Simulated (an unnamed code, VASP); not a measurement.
# What r²SCAN cost for Na2BrCl

The system is a crystal of composition Na2BrCl. A relaxation of cell and atoms at the r²SCAN+rVV10 level (4 atoms, 6×6×4 k mesh) finished in 34 min in VASP, with 1 MPI rank on an Intel Xeon.

Starting cell: 4 atoms, space group P-4m2, edges of 4.494, 4.494 and 6.340 Å, angles of 90°, 32.02 Å³ per atom. Relaxation of cell and atoms, computed with VASP 6.6.1. Settings: plane waves to 550 eV with PAW (Br, Cl, Na_pv); a 6×6×4 k mesh; no spin polarisation. r²SCAN+rVV10 took 34 min with 1 MPI rank on an Intel Xeon. Result: relaxed volume 31.16 Å³/atom, gap 4.83 eV.

The time of r²SCAN+rVV10 includes a first relaxation with PBE, which took 3.5 min.

Starting cell: 4 atoms, space group P-4m2, edges of 4.075, 4.075 and 5.757 Å, angles of 90°, 23.90 Å³ per atom. Relaxation of cell and atoms, run with the unnamed code. Settings: plane waves to 420 eV with PAW; a 6×6×4 k mesh; no spin polarisation; PBEsol. Result: relaxed volume 32.02 Å³/atom, gap 4.23 eV.

Each step of the r²SCAN+rVV10 run was launched with `mpirun -np 1 vasp_std > vasp.out`.

Times are wall-clock times, each measured once on a host shared with other jobs, which makes it rough. Gaps are read on the k mesh, which can miss the band edges. The results hold for the settings shown, and need not be converged.
